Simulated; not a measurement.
# Timings for Ge3Se3Cl6: PBE, PBE0 and more

Ge3Se3Cl6 has 12 atoms, and is taken here as neutral and with spin multiplicity 3, which need not be its ground state. A run at the PBE0-D4/def2-TZVP level (510 basis functions) took 35 s, on one NVIDIA H100 GPU and 2 threads of an AMD EPYC 7R13 (Zen 3). Every run below took under a minute.

Neighbour distances: Ge–Se 2.37 Å, Ge–Cl 2.16 to 2.17 Å. Single points, computed with an electronic-structure code. Settings: def2-TZVP (510 functions); unrestricted; no search from other starts; density fitting. Each one ran with one NVIDIA H100 GPU and 2 threads of an AMD EPYC 7R13 (Zen 3).

| Method | Energy (hartree) | Wall time | Notes |
| --- | --- | --- | --- |
| PBE-D4 | −16194.22041 | 26 s | started from an earlier run |
| r²SCAN-D4 | −16197.09267 | 42 s | started from an earlier run |
| PBE0-D4 | −16194.80210 | 35 s |  |

No ratio to PBE-D4 is drawn for r²SCAN-D4 or PBE0-D4, because of different settings or a start from an earlier run.

The PBE0-D4 run was launched with `dft run in.yaml --threads 2 --pin off --events-out ev --progress --plain --max-ram 32768MiB --backend cuda --devices 0, --max-vram 18GiB`.

Times are wall-clock times, each measured once on a host shared with other jobs, which makes it rough. Other jobs may have used the GPU too. The times of the program are those of a development build of December 2026. The results hold for the settings shown, and need not be converged.
